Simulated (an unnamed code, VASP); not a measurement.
# Al31N32 at 2 levels of theory: results, times and hardware

The system is a supercell of composition Al31N32 with a charge of −3 per cell. A run at the HSE06 level (63 atoms, 1×1×1 shifted k mesh) took 12 s in the unnamed code, on one NVIDIA GB300 GPU and 8 threads of an Arm Neoverse V2.

Cell: 63 atoms, edges of 8.755 Å, angles of 90°, 10.65 Å³ per atom. Single point with forces, populations and analysis of states, computed with the unnamed code. Settings: plane waves to 420 eV with PAW; a 1×1×1 shifted k mesh; no spin polarisation; symmetry off. HSE06 took 12 s on one NVIDIA GB300 GPU and 8 threads of an Arm Neoverse V2. Result: gap 4.01 eV, largest force 0.208 eV/Å.

The cell is the same as above. Single point with forces and stress, run with VASP 6.6.1. Settings: plane waves to 520 eV with PAW (Al, N); a 1×1×1 shifted k mesh; no spin polarisation; symmetry off. PBEsol result: largest force 0.047 eV/Å.

The HSE06 run was launched with `dft run in.yaml --threads 8 --pin off --max-ram 76000MiB --runs-dir r --events-out ev --progress --plain --backend cuda --devices 0,`.

Times are wall-clock times, each measured once on a shared host, where other jobs can slow it. Other jobs may have used the GPU too. The unnamed code was a development build of December 2026, and later builds may differ in speed. Gaps lie between the cell's highest filled and lowest empty level on the k mesh. The 1×1×1 mesh is coarse, and a denser one would cost more. The results hold for the settings shown, and need not be converged.
